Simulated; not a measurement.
# How long does HSE06 take for CaAl15O24?

The system is a supercell of composition CaAl15O24 with a charge of +1 per cell. A run at the HSE06 level (40 atoms, 1×1×1 shifted k mesh) finished in 77 s, on 8 threads of an Arm Neoverse V1, building on an earlier run.

Cell: 40 atoms, edges of 5.181, 10.361 and 10.361 Å, angles of 55.3°, 8.76 Å³ per atom. Single points with forces, run with an electronic-structure code. Settings: a 1×1×1 shifted k mesh; spin-polarised; total moment held. Hardware for each run: 8 threads of an Arm Neoverse V1.

| Method | Basis | Gap (eV) | Largest force (eV/Å) | Net moment (μB) | Wall time | Notes |
| --- | --- | --- | --- | --- | --- | --- |
| PBE | PAW (an earlier set), 550 eV | 0.19 | 0.026 | 2.00 | 9.9 s |  |
| r²SCAN | PAW (an earlier set), 500 eV | 0.23 | 0.308 | 2.00 | 14 s |  |
| HSE06 | PAW (an earlier set), 420 eV | 0.70 | 0.820 | 2.00 | 77 s | started from an earlier run; also populations, field gradients and analysis of states |

No ratio to PBE is drawn for r²SCAN or HSE06, since the runs differ in settings. At one k point in this cell, the results of HSE06 may be off.

The HSE06 run was launched with `dft run input.yaml --threads 8 --pin off --max-ram 18841MiB --backend cpu --events-out ev --progress --plain --runs-dir out`.

Times are wall-clock times, each measured once on a host shared with other jobs, which makes it rough. The times of the program are those of a development build of December 2026. With spin, its times can include a search for a lower state. Gaps lie between the cell's highest filled and lowest empty level on the k mesh. The 1×1×1 mesh is coarse, and a denser one would cost more. Results belong to these settings; their convergence is not shown here.
